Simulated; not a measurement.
The cost of calculations on C4H12BOP

C4H12BOP (SMILES CC(C)(C)OBP) has 19 atoms, and is taken here as neutral and with spin multiplicity 1. A run at the CCSD(T)/def2-SVP level (162 basis functions) needed 57 s, on 4 threads of an Arm Neoverse V1. Every run below took under a minute.

Neighbour distances include: B–P 1.93 Å, C–O 1.45 Å, B–O 1.34 Å, C–C 1.52 to 1.53 Å. Single points, run with an electronic-structure code. Each run used 4 threads of an Arm Neoverse V1.

Method   Basis                       Energy (hartree)  Correlation energy (hartree)  Wall time  Notes
MP2      def2-TZVPP (396 functions)  −600.09482        −1.19787                      14 s       11 frozen orbitals
CCSD(T)  def2-SVP (162 functions)    −599.58298        −1.09099                      57 s       11 frozen orbitals

No ratio is drawn from the two times, since the runs differ in settings.

Another geometry was used too. Neighbour distances include: B–P 1.92 Å, C–O 1.43 Å, B–O 1.32 Å, C–C 1.53 Å. Single point, run with an electronic-structure code. Settings: def2-SVP (162 functions); no search from other starts. r²SCAN-D4 took 2.8 s on 4 threads of an Arm Neoverse V1. Result: energy −600.63594 hartree.

The CCSD(T)/def2-SVP run was launched with:
    dft run input.yaml --threads 4 --pin off --max-ram 7830MiB --events-out events.jsonl --progress --plain --runs-dir runs

Times are wall-clock times, each measured once on a host shared with other jobs, which makes it rough. The program was a development build of December 2026, and later builds may differ in speed. Unless noted, its times include a search for a lower state from other starts. The results hold for the settings shown, and need not be converged.
